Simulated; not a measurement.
# What PBE and RPA@PBE cost for Cu2Cl4

Cu2Cl4 has 6 atoms, and is taken here as neutral and with spin multiplicity 1. A run at the RPA@PBE/def2-TZVP level (238 basis functions) finished in 27 s, on 4 threads of an Arm Neoverse V2, building on an earlier run.

Neighbour distances: Cu–Cu 2.84 Å, Cu–Cl 2.13 to 2.27 Å. Single points, computed with an electronic-structure code. Settings: def2-TZVP (238 functions); no search from other starts; started from an earlier run. Hardware for each run: 4 threads of an Arm Neoverse V2.

| Method | Energy (hartree) | Correlation energy (hartree) | HOMO–LUMO gap (eV) | Wall time | Notes |
| --- | --- | --- | --- | --- | --- |
| PBE-D4 | −5120.85807 | – | 0.28 | 5.0 s | also forces |
| r²SCAN-D4 | −5121.94500 | – | 0.34 | 13 s |  |
| CAM-B3LYP-D4 | −5122.29443 | – | 3.13 | 19 s |  |
| PBE0-D4 | −5120.95258 | – | 1.45 | 16 s |  |
| ωB97M-V | −5121.74573 | – | 4.65 | 75 s |  |
| MP2 | −5117.73554 | −1.81988 | – | 25 s | 38 frozen orbitals |
| RPA@PBE | −5118.21689 | −2.43416 | – | 27 s | 38 frozen orbitals |

No ratio to PBE-D4 is drawn for the higher levels, since the runs differ in settings.

The RPA@PBE run was launched with `dft run in.yaml --threads 4 --pin off --events-out ev --progress --plain --max-ram 4787MiB`.

Each time is the wall time of a single run on a shared host, where other jobs can slow it. The program was a development build of December 2026, and later builds may differ in speed. Results belong to these settings; their convergence is not shown here.
